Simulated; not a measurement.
What PBE and PBE0 cost for Cu6

Cu6 has 6 atoms, and is taken here with a charge of +1 and with spin multiplicity 2. A run at the PBE0-D4/def2-SVP level (186 basis functions) finished in 17 s, on 4 threads of an Intel Xeon Platinum 8175M (Skylake), building on an earlier run. Every run below took under a minute.

Neighbour distances: Cu–Cu 2.25 to 2.33 Å. Single points, computed with an electronic-structure code. Settings: def2-SVP (186 functions); unrestricted; no search from other starts; started from an earlier run. Each one ran with 4 threads of an Intel Xeon Platinum 8175M (Skylake).

Method     Energy (hartree)  Wall time  Notes
LDA        −9824.95981       3.4 s
PBE-D4     −9840.07132       7.0 s      also forces
r²SCAN-D4  −9841.46736       15 s
HF         −9832.05437       11 s
PBE0-D4    −9840.08052       17 s

No ratio to PBE-D4 is drawn for r²SCAN-D4 or PBE0-D4, since the runs differ in settings.

The PBE0-D4 run was launched with:
    dft run in.yaml --threads 4 --pin off --events-out ev --progress --plain --max-ram 4787MiB

Times are wall-clock times, each measured once on a host shared with other jobs, which makes it rough. The program was a development build of December 2026, and later builds may differ in speed. The results hold for the settings shown, and need not be converged.
